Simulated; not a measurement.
# How long does r²SCAN take for Ta8CoO20?

The system is a supercell of composition Ta8CoO20. A run at the r²SCAN level (29 atoms, 1×1×1 shifted k mesh) finished in 24 s, on 8 threads of an AMD EPYC 7R43 (Zen 3). Every run below took under a minute.

Cell: 29 atoms, edges of 12.505, 6.727 and 13.272 Å, angles of 68.6°, 30.1° and 81.3°, 16.82 Å³ per atom. Single points with forces, run with an electronic-structure code. Settings: a 1×1×1 shifted k mesh; spin-polarised; total moment held. Hardware for each run: 8 threads of an AMD EPYC 7R43 (Zen 3).
- LDA (plane waves to 420 eV with PAW (an earlier set)): 10 s; gap 0.93 eV, net moment 1.00 μB
- PBEsol (plane waves to 550 eV with PAW (an earlier set)): 14 s; gap 0.97 eV, largest force 0.013 eV/Å, net moment 1.00 μB
- r²SCAN (plane waves to 500 eV with PAW (an earlier set)): 24 s; gap 1.25 eV, net moment 1.00 μB

No ratio to LDA is drawn for r²SCAN, since the runs differ in settings.

The r²SCAN run was launched with `dft run input.yaml --threads 8 --pin off --max-ram 19783MiB --backend cpu --events-out ev --progress --plain --runs-dir out`.

Times are wall-clock times, each measured once on a shared host, where other jobs can slow it. The program was a development build of December 2026, and later builds may differ in speed. With spin, its times can include a search for a lower state. Gaps lie between the cell's highest filled and lowest empty level on the k mesh. The 1×1×1 mesh is coarse, and a denser one would cost more. Some runs may not have reached the lowest state. Results belong to these settings; their convergence is not shown here.
